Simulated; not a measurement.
# The cost of calculations on ZnSiNH5S

ZnSiNH5S has 9 atoms, and is taken here as neutral and with spin multiplicity 1. A run at the r²SCAN-D4/def2-SVP level (106 basis functions) needed 2.3 s, on 2 threads of an Arm Neoverse V1. Every run below took under ten seconds.

Neighbour distances include: Zn–S 2.07 Å, Zn–N 2.38 Å, Si–N 1.76 Å, Si–H 1.46 Å. Single points, computed with an electronic-structure code. Each run used 2 threads of an Arm Neoverse V1.
- r²SCAN-D4 (def2-SVP, 106 functions; no search from other starts): 2.3 s; energy −2524.21490 hartree
- HF (STO-3G, 46 functions): 2.2 s; energy −2492.74391 hartree

No ratio is drawn from the two times, since the runs differ in settings.

The r²SCAN-D4/def2-SVP run was launched with `dft run input.yaml --threads 2 --pin off --max-ram 4350MiB --events-out events.jsonl --progress --plain --runs-dir runs`.

Times are wall-clock times, each measured once on a host shared with other jobs, which makes it rough. The times of the program are those of a development build of December 2026. Unless noted, its times include a search for a lower state from other starts. The results hold for the settings shown, and need not be converged.
